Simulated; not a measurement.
# How long does r²SCAN take for C2H9BO?

C2H9BO has 13 atoms, and is taken here as neutral and with spin multiplicity 1. A run at the r²SCAN-D4/def2-SVP level (101 basis functions) needed 0.80 s, on 2 threads of an Intel Xeon 6975P-C (Granite Rapids). Every run below took under ten seconds.

Neighbour distances include: C–O 1.41 Å, C–C 1.53 Å, B–C 1.58 Å, O–H 0.96 Å. No bond of normal length joins C2H7BO, H and H, which come within 0.80 Å. Single points, computed with an electronic-structure code. Each run used 2 threads of an Intel Xeon 6975P-C (Granite Rapids).

| Method | Basis | Energy (hartree) | HOMO–LUMO gap (eV) | Wall time | Notes |
| --- | --- | --- | --- | --- | --- |
| r²SCAN-D4 | def2-SVP (101 functions) | −181.37480 | 4.13 | 0.80 s | no search from other starts |
| HF | STO-3G (29 functions) | −178.17450 | – | 0.10 s |  |

No ratio is drawn from the two times, since the runs differ in settings.

The r²SCAN-D4/def2-SVP run was launched with `dft run input.yaml --threads 2 --pin off --max-ram 5220MiB --events-out events.jsonl --progress --plain --runs-dir runs`.

Times are wall-clock times, each measured once on a shared host, where other jobs can slow it. The program was a development build of December 2026, and later builds may differ in speed. Unless noted, its times include a search for a lower state from other starts. Results belong to these settings; their convergence is not shown here.
